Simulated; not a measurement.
# The cost of calculations on TaNHCl3

TaNHCl3 (SMILES [NH]=[Ta]([Cl])([Cl])[Cl]) has 6 atoms, and is taken here as neutral and with spin multiplicity 3, which need not be its ground state. A run at the CCSD/def2-SVP level (105 basis functions) finished in 9.5 min, on 1 thread of an Arm Neoverse V2. Every run below took under ten minutes.

Neighbour distances: Ta–Cl 2.29 Å, Ta–N 1.75 Å, N–H 1.01 Å. Single points, computed with an electronic-structure code. Settings: def2-SVP (105 functions); unrestricted; core potential. Hardware for each run: 1 thread of an Arm Neoverse V2.

| Method | Energy (hartree) | Correlation energy (hartree) | Wall time | Notes |
| --- | --- | --- | --- | --- |
| PBE | −1491.98784 | – | 3.0 min |  |
| HF | −1489.55841 | – | 90 s |  |
| MP2 | −1490.33368 | −0.77527 | 1.9 min | 16 frozen orbitals |
| CCSD | −1490.37397 | −0.81556 | 9.5 min | 16 frozen orbitals |

No ratio to PBE is drawn for MP2 or CCSD, because of different settings or searches for a lower state. MP2 gives 95 % of the correlation energy of CCSD.

Another geometry was used too. Neighbour distances: Ta–Cl 2.30 Å, Ta–N 1.74 Å, N–H 1.01 Å. Single points, computed with an electronic-structure code. Settings: def2-TZVP (188 functions); unrestricted; no search from other starts; core potential. Hardware for each run: 4 threads of an Arm Neoverse V2.

| Method | Energy (hartree) | Wall time | Notes |
| --- | --- | --- | --- |
| PBE-D4 | −1492.55570 | 9.0 s | started from an earlier run |
| r²SCAN-D4 | −1493.05707 | 31 s | started from an earlier run |
| PBE0-D4 | −1492.61554 | 17 s |  |

No ratio to PBE-D4 is drawn for r²SCAN-D4 or PBE0-D4, because of different settings or a start from an earlier run.

The CCSD/def2-SVP run was launched with `dft run run.yaml --threads 1 --pin off --max-ram 2610MiB --events-out events.jsonl --progress --plain --runs-dir runs`.

Each time is the wall time of a single run on a shared host, where other jobs can slow it. The times of the program are those of a development build of December 2026. Unless noted, its times include a search for a lower state from other starts. Results belong to these settings; their convergence is not shown here.
